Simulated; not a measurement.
The cost of calculations on ZnBSiN

ZnBSiN (SMILES B1=[Si]2[Zn][N]12) has 4 atoms, and is taken here as neutral and with spin multiplicity 1. A run at the r²SCAN-D4/def2-SVP level (77 basis functions) needed 2.9 s, on 1 thread of an Arm Neoverse V2. Every run below took under ten seconds.

Neighbour distances include: Zn–Si 2.40 Å, Zn–N 2.13 Å, Si–N 1.97 Å, B–Si 1.89 Å. Single points, run with an electronic-structure code. Each one ran with 1 thread of an Arm Neoverse V2.

Method     Basis                    Energy (hartree)  HOMO–LUMO gap (eV)  Wall time  Notes
r²SCAN-D4  def2-SVP (77 functions)  −2147.88943       1.74                2.9 s      no search from other starts
HF         STO-3G (37 functions)    −2120.83719       –                   1.9 s

No cost ratio is given, since the runs differ in settings.

The r²SCAN-D4/def2-SVP run was launched with:
    dft run input.yaml --threads 1 --pin off --max-ram 2610MiB --events-out events.jsonl --progress --plain --runs-dir runs

Each time is the wall time of a single run on a host shared with other jobs, which makes it rough. The times of the program are those of a development build of December 2026. Unless noted, its times include a search for a lower state from other starts. Results belong to these settings; their convergence is not shown here.
